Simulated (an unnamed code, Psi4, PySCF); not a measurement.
# The cost of calculations on P4

P4 has 4 atoms, and is taken here as neutral and with spin multiplicity 1. A run at the CCSD(T)/def2-TZVPP level (168 basis functions) finished in 9.5 s in the unnamed code, on 4 threads of an Arm Neoverse V1, building on an earlier run.

Neighbour distances: P–P 2.18 Å. Single points, run with the unnamed code. Settings: no search from other starts. Hardware for each run: 4 threads of an Arm Neoverse V1.

| Method | Basis | Energy (hartree) | Correlation energy (hartree) | HOMO–LUMO gap (eV) | Wall time | Notes |
| --- | --- | --- | --- | --- | --- | --- |
| BLYP-D4 | def2-TZVP (148 functions) | −1365.52887 | – | 5.02 | 1.0 s | started from an earlier run |
| PBE-D4 | def2-TZVP (148 functions) | −1364.91456 | – | 5.08 | 0.90 s | started from an earlier run |
| B97M-V | def2-TZVP (148 functions) | −1365.18143 | – | 5.56 | 3.8 s | started from an earlier run |
| r²SCAN-D4 | def2-TZVP (148 functions) | −1365.42195 | – | 5.48 | 2.5 s | started from an earlier run; also forces |
| HF | 6-31G (52 functions) | −1362.66469 | – | 12.39 | 0.20 s |  |
| B3LYP-D4 | def2-TZVP (148 functions) | −1365.58356 | – | 6.49 | 1.3 s | started from an earlier run |
| PBE0-D4 | def2-TZVP (148 functions) | −1365.01650 | – | 6.91 | 1.2 s | started from an earlier run |
| ωB97M-V | def2-TZVP (148 functions) | −1365.44081 | – | 10.76 | 4.1 s | started from an earlier run |
| PBE-QIDH | def2-TZVP (148 functions) | −1364.65670 | – | – | 2.5 s | 20 frozen orbitals; started from an earlier run |
| MP2 | def2-TZVP (148 functions) | −1363.60694 | −0.57709 | – | 0.95 s | 20 frozen orbitals; started from an earlier run |
| RPA@PBE | def2-TZVP (148 functions) | −1363.90423 | −0.92394 | – | 1.8 s | 20 frozen orbitals; started from an earlier run |
| CCSD(T) | def2-TZVPP (168 functions) | −1363.67552 | −0.64545 | – | 9.5 s | 20 frozen orbitals; started from an earlier run |

No ratio to PBE-D4/def2-TZVP is drawn for the higher levels, because of different settings or a start from an earlier run.

Neighbour distances: P–P 2.18 Å. Single points, run with the unnamed code. Hardware for each run: 1 thread of an Arm Neoverse V1.

| Method | Basis | Energy (hartree) | Correlation energy (hartree) | HOMO–LUMO gap (eV) | Wall time | Notes |
| --- | --- | --- | --- | --- | --- | --- |
| wPBEh | cc-pVDZ (72 functions) | −1365.03025 | – | 6.29 | 2.8 s |  |
| MRCISD+Q(4,4) | def2-SVP (72 functions) | −1363.02718 | – | – | 13 s |  |
| CCSDT | 3-21G (52 functions) | −1356.17423 | −0.27745 | – | 24 s | 20 frozen orbitals; also forces |

No ratio to wPBEh/cc-pVDZ is drawn for MRCISD+Q(4,4)/def2-SVP or CCSDT/3-21G, since the runs differ in settings.

The geometry is the same as just above. Single points, run with Psi4 1.11. Settings: def2-SVPD (96 functions).

| Method | Energy (hartree) | Correlation energy (hartree) | HOMO–LUMO gap (eV) | Hardware | Notes |
| --- | --- | --- | --- | --- | --- |
| PBE | −1364.43338 | – | 5.17 | 1 thread, Intel Xeon Platinum 8259CL (Cascade Lake) | also forces |
| r²SCAN | −1364.95374 | – | 5.57 | 1 thread, Intel Xeon Platinum 8259CL (Cascade Lake) | also forces |
| HF | −1362.55848 | – | 12.17 | 1 thread, Intel Xeon at 2.5 GHz (Skylake/Cascade Lake) | also forces |
| HSE06 | −1364.60437 | – | 6.23 | 1 thread, Intel Xeon Platinum 8259CL (Cascade Lake) | also forces |
| DSD-PBEP86 | −1363.83848 | – | – | 1 thread, Intel Xeon Platinum 8259CL (Cascade Lake) | 20 frozen orbitals; density fitting for correlation |
| MP2 | −1363.03747 | −0.47899 | – | 1 thread, Intel Xeon at 2.5 GHz (Skylake/Cascade Lake) | 20 frozen orbitals |
| MP3 | −1363.05402 | −0.49554 | – | 1 thread, Intel Xeon Platinum 8259CL (Cascade Lake) | 20 frozen orbitals |
| CCSD(T) | −1363.09172 | −0.53324 | – | 1 thread, Intel Xeon at 2.5 GHz (Skylake/Cascade Lake) | 20 frozen orbitals |

No ratio to PBE is drawn for the higher levels, since the runs differ in hardware or settings. MP2 gives 90 % of the correlation energy of CCSD(T).

Another geometry was used too. Neighbour distances: P–P 2.20 Å. NMR calculations, run with PySCF 2.14.0 (with in-house routines). Settings: pcSseg-2 (172 functions); density fitting. Each run used 1 thread of an Arm Neoverse V1.

| Method | HOMO–LUMO gap (eV) |
| --- | --- |
| PBE | 4.99 |
| PBE0 | 6.79 |

The CCSD(T)/def2-TZVPP run was launched with `dft run in.yaml --threads 4 --pin off --events-out ev --progress --plain --max-ram 3916MiB`.

Each time is the wall time of a single run on a host shared with other jobs, which makes it rough. The unnamed code was a development build of December 2026, and later builds may differ in speed. Unless noted, its times include a search for a lower state from other starts. The results hold for the settings shown, and need not be converged.
